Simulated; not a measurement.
# Timings for As4O6: PBE, PBE0 and more

As4O6 has 10 atoms, and is taken here as neutral and with spin multiplicity 3, which need not be its ground state. A run at the PBE0-D4/def2-SVP level (212 basis functions) needed 28 s, on 4 threads of an Intel Xeon Platinum 8488C (Sapphire Rapids). Every run below took under a minute.

Neighbour distances: As–O 1.74 to 1.88 Å. Single points, run with an electronic-structure code. Settings: def2-SVP (212 functions); unrestricted; no search from other starts. Each one ran with 4 threads of an Intel Xeon Platinum 8488C (Sapphire Rapids).
- PBE-D4 (started from an earlier run): 13 s; energy −9391.68933 hartree
- r²SCAN-D4 (started from an earlier run): 28 s; energy −9393.20905 hartree
- PBE0-D4: 28 s; energy −9391.87941 hartree

No ratio to PBE-D4 is drawn for r²SCAN-D4 or PBE0-D4, because of different settings or a start from an earlier run.

The PBE0-D4 run was launched with `dft run in.yaml --threads 4 --pin off --events-out ev --progress --plain --max-ram 6963MiB`.

Each time is the wall time of a single run on a host shared with other jobs, which makes it rough. The times of the program are those of a development build of December 2026. The results hold for the settings shown, and need not be converged.
